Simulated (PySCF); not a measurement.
# C10H20O3S: results and run times by method

C10H20O3S (SMILES CCC1(CC)CC(OC)CS(=O)(=O)C1) has 34 atoms, and is taken here as neutral and with spin multiplicity 1. An NMR calculation at the PBE0/pcSseg-1 level (345 basis functions) needed 71 s in PySCF, on 2 threads of an Intel Xeon 6975P-C (Granite Rapids).

Neighbour distances include: S–O 1.46 to 1.47 Å, C–S 1.79 Å, C–O 1.40 Å, C–C 1.52 to 1.55 Å. NMR calculations, computed with PySCF 2.14.0 (with in-house routines). Settings: pcSseg-1 (345 functions); density fitting. Each one ran with 2 threads of an Intel Xeon 6975P-C (Granite Rapids).
- PBE0 (also field gradients): 71 s; mean C shielding 143.9 ppm, mean H shielding 29.43 ppm, HOMO–LUMO gap 8.75 eV
- ωB97X-D: 87 s; mean C shielding 143.9 ppm, mean H shielding 29.55 ppm, HOMO–LUMO gap 12.44 eV

No cost ratio is given, since the runs differ in settings.

Each time is the wall time of a single run on a host shared with other jobs, which makes it rough. Results belong to these settings; their convergence is not shown here.
